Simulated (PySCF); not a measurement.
# C6H4F3S: results and run times by method

C6H4F3S (SMILES FC(F)(F)c1cccc[s+]1) has 14 atoms, and is taken here with a charge of +1 and with spin multiplicity 1. An NMR calculation at the HSE06/def2-SVPD level (248 basis functions) took 58 s in PySCF, on 1 thread of an Arm Neoverse V1. Every run below took under a minute.

Neighbour distances: C–S 1.69 to 1.70 Å, C–F 1.33 Å, C–C 1.38 to 1.53 Å, C–H 1.08 Å. NMR calculations, run with PySCF 2.14.0 (with in-house routines). Settings: def2-SVPD (248 functions); density fitting. Each one ran with 1 thread of an Arm Neoverse V1.
- HSE06 (continuum solvent, tetrahydrofuran): 58 s; mean C shielding 47.8 ppm, mean H shielding 22.05 ppm, HOMO–LUMO gap 4.92 eV
- WP04 (also field gradients): 47 s; mean C shielding 40.8 ppm, mean H shielding 22.72 ppm, HOMO–LUMO gap 4.67 eV

No cost ratio is given, since the runs differ in settings.

Each time is the wall time of a single run on a host shared with other jobs, which makes it rough. The results hold for the settings shown, and need not be converged.
